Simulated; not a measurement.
# Timings for SbO4: PBE and r²SCAN

The system is a crystal of composition SbO4. A run at the r²SCAN level (5 atoms, 8×8×6 k mesh) finished in 28 s, on 1 thread of an Intel Xeon Platinum 8259CL (Cascade Lake). Every run below took under five minutes.

Cell: 5 atoms, space group C2/m, edges of 3.873, 3.873 and 4.979 Å, angles of 97.6°, 97.6° and 89.6°, 14.68 Å³ per atom. Single points with forces and stress, computed with an electronic-structure code. Settings: an 8×8×6 k mesh; no spin polarisation. Each one ran with 1 thread of an Intel Xeon Platinum 8259CL (Cascade Lake).

| Method | Basis | Gap (eV) | Pressure (GPa) | Largest force (eV/Å) | Wall time | Notes |
| --- | --- | --- | --- | --- | --- | --- |
| PBE | PAW, 420 eV | none | 0.0 | 0.003 | 1.8 min | also bands on a path, DOS, Bader charges, populations and fields on a grid |
| r²SCAN | PAW, 500 eV | none | −6.4 | 0.403 | 28 s |  |

No cost ratio is given, since the runs differ in settings.

The r²SCAN run was launched with `dft run input.yaml --threads 1 --pin off --max-ram 2560MiB --backend cpu --events-out ev --progress --plain --runs-dir out`.

Times are wall-clock times, each measured once on a shared host, where other jobs can slow it. The program was a development build of December 2026, and later builds may differ in speed. The results hold for the settings shown, and need not be converged.
